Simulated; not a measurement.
# C2H2N at 2 levels of theory: results, times and hardware

C2H2N (SMILES C1=C[NH+]=1) has 5 atoms, and is taken here with a charge of +1 and with spin multiplicity 1. A run at the r²SCAN-D4/def2-SVP level (52 basis functions) took 0.58 s, on 1 thread of an Intel Xeon Platinum 8488C (Sapphire Rapids).

Neighbour distances: C–N 1.28 to 1.35 Å, C–C 1.43 Å, N–H 1.02 Å, C–H 1.08 Å. Single points, run with an electronic-structure code. Each run used 1 thread of an Intel Xeon Platinum 8488C (Sapphire Rapids).
- r²SCAN-D4 (def2-SVP, 52 functions; no search from other starts): 0.58 s; energy −131.49505 hartree
- HF (STO-3G, 17 functions): 0.08 s; energy −129.27582 hartree

No ratio is drawn from the two times, since the runs differ in settings.

The r²SCAN-D4/def2-SVP run was launched with `dft run input.yaml --threads 1 --pin off --max-ram 2610MiB --events-out events.jsonl --progress --plain --runs-dir runs`.

Each time is the wall time of a single run on a host shared with other jobs, which makes it rough. The times of the program are those of a development build of December 2026. Unless noted, its times include a search for a lower state from other starts. Results belong to these settings; their convergence is not shown here.
